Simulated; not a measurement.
# What PBE and PBE0 cost for Pd2Cu

Pd2Cu has 3 atoms, and is taken here with a charge of −1 and with spin multiplicity 3, which need not be its ground state. A run at the PBE0-D4/def2-TZVPD level (128 basis functions) needed 26 s, on 2 threads of an Arm Neoverse V1. Every run below took under a minute.

Neighbour distances: Pd–Pd 2.52 Å, Pd–Cu 2.44 Å. Single points, run with an electronic-structure code. Settings: def2-TZVPD (128 functions); unrestricted; no search from other starts; core potential. Hardware for each run: 2 threads of an Arm Neoverse V1.

| Method | Energy (hartree) | Wall time | Notes |
| --- | --- | --- | --- |
| PBE-D4 | −1896.20771 | 6.5 s | started from an earlier run |
| r²SCAN-D4 | −1896.46586 | 15 s | started from an earlier run |
| PBE0-D4 | −1896.11068 | 26 s |  |

No ratio to PBE-D4 is drawn for r²SCAN-D4 or PBE0-D4, because of different settings or a start from an earlier run. The highest filled level lies above zero in at least one run, where the extra charge is then held only by the finite basis.

The PBE0-D4 run was launched with `dft run in.yaml --threads 2 --pin off --events-out ev --progress --plain --max-ram 4352MiB`.

Each time is the wall time of a single run on a shared host, where other jobs can slow it. The program was a development build of December 2026, and later builds may differ in speed. Results belong to these settings; their convergence is not shown here.
